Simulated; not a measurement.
# How long does CCSD(T) take for C3H5BrO?

C3H5BrO (SMILES CC1(Br)CO1) has 10 atoms, and is taken here as neutral and with spin multiplicity 1. A run at the CCSD(T)/def2-TZVPP level (242 basis functions) needed 2.6 min, on 4 threads of an AMD EPYC 7B13 (Zen 3).

Neighbour distances: C–Br 1.95 Å, C–O 1.38 to 1.43 Å, C–C 1.45 to 1.49 Å, C–H 1.09 Å. Single points, computed with an electronic-structure code. Hardware for each run: 4 threads of an AMD EPYC 7B13 (Zen 3).

| Method | Basis | Energy (hartree) | Correlation energy (hartree) | HOMO–LUMO gap (eV) | Dipole (D) | Wall time | Notes |
| --- | --- | --- | --- | --- | --- | --- | --- |
| LDA | def2-TZVPP (242 functions) | −2761.56193 | – | 5.46 | – | 1.1 s |  |
| BLYP-D4 | def2-TZVPP (242 functions) | −2766.71575 | – | 5.47 | – | 1.7 s |  |
| B97M-V | def2-TZVPP (242 functions) | −2766.26537 | – | 6.27 | – | 7.0 s |  |
| r²SCAN-D4 | def2-TZVPP (242 functions) | −2766.62580 | – | 6.07 | 2.46 | 3.8 s | also forces |
| HSE06-D4 | def2-TZVPP (242 functions) | −2766.22720 | – | 7.11 | – | 3.2 s |  |
| LC-ωPBE | def2-TZVPP (242 functions) | −2766.27196 | – | 13.02 | – | 2.3 s |  |
| PBE0-D4 | def2-TZVPP (242 functions) | −2766.23346 | – | 7.90 | – | 2.6 s |  |
| PBE-QIDH | def2-TZVPP (242 functions) | −2765.88872 | – | – | – | 4.8 s | 13 frozen orbitals |
| MP2 | def2-QZVPP (467 functions) | −2765.26644 | −1.38608 | – | – | 20 s | 13 frozen orbitals |
| RPA@PBE | def2-TZVPP (242 functions) | −2765.35189 | −1.58794 | – | – | 4.4 s | 13 frozen orbitals |
| CCSD(T) | def2-TZVPP (242 functions) | −2764.90822 | −1.08595 | – | – | 2.6 min | 13 frozen orbitals |

On like hardware and at like settings, PBE-QIDH/def2-TZVPP took about 4.2 times as long as LDA/def2-TZVPP, RPA@PBE/def2-TZVPP about 3.8 times and CCSD(T)/def2-TZVPP about 140 times. No ratio to LDA/def2-TZVPP is drawn for r²SCAN-D4/def2-TZVPP or MP2/def2-QZVPP, since the runs differ in settings.

The CCSD(T)/def2-TZVPP run was launched with `dft run in.yaml --threads 4 --pin off --events-out ev --progress --plain --max-ram 10444MiB`.

Times are wall-clock times, each measured once on a shared host, where other jobs can slow it. The program was a development build of December 2026, and later builds may differ in speed. Unless noted, its times include a search for a lower state from other starts. Results belong to these settings; their convergence is not shown here.
